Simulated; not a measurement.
# The cost of calculations on CHFGeSi

CHFGeSi (SMILES C#[Si][Ge][F]) has 5 atoms, and is taken here as neutral and with spin multiplicity 3, which need not be its ground state. A run at the r²SCAN-D4/def2-SVP level (83 basis functions) took 14 s, on 1 thread of an AMD EPYC 7R43 (Zen 3). Every run below took under a minute.

Neighbour distances: Ge–Si 2.36 Å, Ge–F 1.88 Å, Si–C 1.74 Å, C–H 1.07 Å. Single points, computed with an electronic-structure code. Settings: unrestricted. Each one ran with 1 thread of an AMD EPYC 7R43 (Zen 3).
- r²SCAN-D4 (def2-SVP, 83 functions; no search from other starts): 14 s; energy −2504.33587 hartree
- HF (STO-3G, 38 functions): 8.1 s; energy −2473.14327 hartree

No cost ratio is given, since the runs differ in settings. ⟨S²⟩ of the unrestricted determinant reaches 2.58, against 2.00 for a pure spin state.

The r²SCAN-D4/def2-SVP run was launched with `dft run input.yaml --threads 1 --pin off --max-ram 2610MiB --events-out events.jsonl --progress --plain --runs-dir runs`.

Each time is the wall time of a single run on a host shared with other jobs, which makes it rough. The program was a development build of December 2026, and later builds may differ in speed. Unless noted, its times include a search for a lower state from other starts. The results hold for the settings shown, and need not be converged.
